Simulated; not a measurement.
# Timings for SiP2H: PBE, CCSDT(Q) and more

SiP2H has 4 atoms, and is taken here as neutral and with spin multiplicity 4, which need not be its ground state. A run at the CCSDT(Q)/cc-pVDZ level (59 basis functions) needed 2.3 min, on 1 thread of an Arm Neoverse V1.

Neighbour distances: P–P 2.06 Å, Si–P 2.19 Å, P–H 1.43 Å. Single points, run with an electronic-structure code. Each one ran with 1 thread of an Arm Neoverse V1.

| Method | Basis | Energy (hartree) | Correlation energy (hartree) | Dipole (D) | Wall time | Notes |
| --- | --- | --- | --- | --- | --- | --- |
| PBE | cc-pVDZ (59 functions) | −972.22548 | – | – | 8.0 s | unrestricted |
| r²SCAN | cc-pVDZ (59 functions) | −972.60556 | – | 0.79 | 19 s | unrestricted; also forces |
| HF | cc-pVDZ (59 functions) | −970.89493 | – | – | 3.6 s | unrestricted |
| B3LYP | cc-pVDZ (59 functions) | −972.73049 | – | – | 4.0 s | unrestricted |
| r²SCANh | cc-pVDZ (59 functions) | −972.59835 | – | – | 8.5 s | unrestricted |
| ωB97M-V | cc-pVDZ (59 functions) | −972.60892 | – | 0.58 | 22 s | unrestricted; also forces |
| B2PLYP | cc-pVDZ (59 functions) | −972.28511 | – | – | 7.0 s | 15 frozen orbitals; unrestricted |
| MP2 | cc-pVDZ (59 functions) | −971.16293 | −0.28603 | – | 19 s | 15 frozen orbitals; restricted open-shell; also forces |
| RPA@PBE | cc-pVDZ (59 functions) | −971.37365 | −0.52113 | – | 14 s | 15 frozen orbitals; unrestricted |
| FIC-NEVPT4(SD)(7,5) | 6-31G (41 functions) | −970.89526 | – | – | 3.0 s | frozen core; restricted open-shell |
| CCSD(T) | cc-pVDZ (59 functions) | −971.22635 | −0.33142 | – | 42 s | 15 frozen orbitals; unrestricted |
| CCSDT(Q) | cc-pVDZ (59 functions) | −971.23231 | −0.33738 | – | 2.3 min | 15 frozen orbitals; unrestricted |

No ratio to PBE/cc-pVDZ is drawn for the higher levels, because of different settings or searches for a lower state. ⟨S²⟩ of the unrestricted determinant reaches 4.14, against 3.75 for a pure spin state. CCSDT(Q)/cc-pVDZ lies 5.96 millihartree below CCSD(T)/cc-pVDZ. The T1 diagnostic reaches 0.088, so coupled cluster is less dependable here than usual.

The CCSDT(Q)/cc-pVDZ run was launched with `dft run in.yaml --threads 1 --pin off --events-out ev --progress --plain --max-ram 2393MiB`.

Times are wall-clock times, each measured once on a host shared with other jobs, which makes it rough. The times of the program are those of a development build of December 2026. Unless noted, its times include a search for a lower state from other starts. The results hold for the settings shown, and need not be converged.
